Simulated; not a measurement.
# MgB63N63: results and run times by method

The system is a supercell of composition MgB63N63. A run at the HSE06 level (127 atoms, 1×1×1 shifted k mesh) finished in 12 s, on one NVIDIA H100 GPU and 4 threads of an AMD EPYC 7R13 (Zen 3), building on an earlier run. Every run below took under a minute.

Cell: 127 atoms, edges of 10.251 Å, angles of 60°, 6.00 Å³ per atom. Single points with forces, computed with an electronic-structure code. Settings: no spin polarisation. Each one ran with one NVIDIA H100 GPU and 4 threads of an AMD EPYC 7R13 (Zen 3).
- PBE (plane waves to 420 eV with PAW (an earlier set); 2×2×2 shifted mesh; started from an earlier run; also populations and analysis of states): 6.6 s; gap 3.25 eV, largest force 0.160 eV/Å
- r²SCAN (plane waves to 500 eV with PAW (an earlier set); 1×1×1 shifted mesh): 2.1 s; gap 3.89 eV, largest force 0.262 eV/Å
- HSE06 (plane waves to 420 eV with PAW (an earlier set); 1×1×1 shifted mesh; started from an earlier run; also populations and analysis of states): 12 s; gap 4.68 eV, largest force 0.388 eV/Å

No ratio to PBE is drawn for r²SCAN or HSE06, since the runs differ in settings.

Each time is the wall time of a single run on a shared host, where other jobs can slow it. Other jobs may have used the GPU too. The times of the program are those of a development build of December 2026. Gaps lie between the cell's highest filled and lowest empty level on the k mesh. The 1×1×1 mesh is coarse, and a denser one would cost more. Results belong to these settings; their convergence is not shown here.
